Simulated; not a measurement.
How long does CCSD(T) take for CH5BFN?

CH5BFN has 9 atoms, and is taken here with a charge of +1 and with spin multiplicity 2. A run at the CCSD(T)/def2-QZVPP level (378 basis functions) needed 58 s, on one NVIDIA H100 GPU and 2 threads of an AMD EPYC 7R13 (Zen 3).

Neighbour distances include: B–F 1.34 Å, C–N 1.44 Å, B–N 1.39 Å, N–H 1.01 Å. Single points, run with an electronic-structure code. Settings: unrestricted.

Method     Basis                       Energy (hartree)  Correlation energy (hartree)  Wall time  Hardware                                            Notes
PBE-D4     def2-TZVPP (194 functions)  −220.11738        –                             4.7 s      2 threads, AMD EPYC 7R13 (Zen 3)
r²SCAN-D4  def2-TZVPP (194 functions)  −220.26328        –                             7.5 s      2 threads, AMD EPYC 7R13 (Zen 3)
B3LYP-D4   def2-TZVPP (194 functions)  −220.39108        –                             4.9 s      2 threads, AMD EPYC 7R13 (Zen 3)
PBE0-D4    def2-TZVPP (194 functions)  −220.13140        –                             3.9 s      2 threads, AMD EPYC 7R13 (Zen 3)
ωB97M-V    def2-TZVPP (194 functions)  −220.28654        –                             13 s       2 threads, AMD EPYC 7R13 (Zen 3)
B2PLYP     def2-TZVPP (194 functions)  −220.21275        –                             7.5 s      2 threads, AMD EPYC 7R13 (Zen 3)                    4 frozen orbitals
CCSD(T)    def2-TZVPP (194 functions)  −219.95658        −0.74317                      3.3 s      1 × NVIDIA H100 + 2 threads, AMD EPYC 7R13 (Zen 3)  4 frozen orbitals
CCSD(T)    def2-QZVPP (378 functions)  −220.01692        −0.79316                      58 s       1 × NVIDIA H100 + 2 threads, AMD EPYC 7R13 (Zen 3)  4 frozen orbitals

No ratio to PBE-D4/def2-TZVPP is drawn for the higher levels, because of different hardware or settings or searches for a lower state.

The CCSD(T)/def2-QZVPP run was launched with:
    dft run in.yaml --threads 2 --pin off --events-out ev --progress --plain --max-ram 22528MiB --backend cuda --devices 0, --max-vram 18GiB

Times are wall-clock times, each measured once on a host shared with other jobs, which makes it rough. Other jobs may have used the GPU too. The program was a development build of December 2026, and later builds may differ in speed. Unless noted, its times include a search for a lower state from other starts. Results belong to these settings; their convergence is not shown here.
